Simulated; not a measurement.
How long does r²SCAN take for C2H7LiN2?

C2H7LiN2 has 12 atoms, and is taken here as neutral and with spin multiplicity 1. A run at the r²SCAN-D4/def2-SVP level (100 basis functions) took 4.5 s, on 2 threads of an AMD EPYC (Zen 3). Every run below took under ten seconds.

Neighbour distances include: C–N 1.24 to 1.47 Å, C–C 1.46 Å, Li–N 2.04 Å, Li–C 2.30 Å. No bond of normal length joins C2H5LiN2, H and H, which come within 0.80 Å. Single points, computed with an electronic-structure code. Hardware for each run: 2 threads of an AMD EPYC (Zen 3).

Method     Basis                     Energy (hartree)  Wall time  Notes
r²SCAN-D4  def2-SVP (100 functions)  −197.04691        4.5 s      no search from other starts
HF         STO-3G (32 functions)     −193.52498        1.3 s

No cost ratio is given, since the runs differ in settings.

The r²SCAN-D4/def2-SVP run was launched with:
    dft run input.yaml --threads 2 --pin off --max-ram 4350MiB --events-out events.jsonl --progress --plain --runs-dir runs

Each time is the wall time of a single run on a shared host, where other jobs can slow it. The times of the program are those of a development build of December 2026. Unless noted, its times include a search for a lower state from other starts. Results belong to these settings; their convergence is not shown here.
